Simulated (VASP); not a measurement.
# What PBE and HSE06 cost for Ga2Si30

The system is a supercell of composition Ga2Si30 with a charge of −2 per cell. A run at the HSE06 level (32 atoms, 1×1×1 shifted k mesh) needed 13 min in VASP, with 1 MPI rank on a virtual AMD Turin.

Cell: 32 atoms, edges of 9.474 Å, angles of 109.5°, 20.46 Å³ per atom. Single points with forces and stress, computed with VASP 6.6.1. Settings: no spin polarisation.
- PBE (plane waves to 400 eV with PAW (Ga_d, Si); 2×2×2 shifted mesh): 4.5 min with 1 MPI rank on an AMD EPYC (Zen 5); largest force 0.026 eV/Å
- r²SCAN (plane waves to 440 eV with PAW (Ga_d, Si); 1×1×1 shifted mesh): 14 min with 1 MPI rank on an Intel Xeon Platinum 8481C (Sapphire Rapids); largest force 0.059 eV/Å
- HSE06 (plane waves to 400 eV with PAW (Ga_d, Si); 1×1×1 shifted mesh; PRECFOCK = Fast; also fields on a grid): 13 min with 1 MPI rank on a virtual AMD Turin; largest force 0.038 eV/Å

No ratio to PBE is drawn for r²SCAN or HSE06, since the runs differ in hardware and settings. The times of r²SCAN and HSE06 include a first step with PBE, which took 4.3 min and 2.1 min. A busy host probably lengthened the run of HSE06.

Each step of the HSE06 run was launched with `mpirun -np 1 vasp_std > vasp.out`.

Times are wall-clock times, each measured once on a host shared with other jobs, which makes it rough. The 1×1×1 mesh is coarse, and a denser one would cost more. Results belong to these settings; their convergence is not shown here.
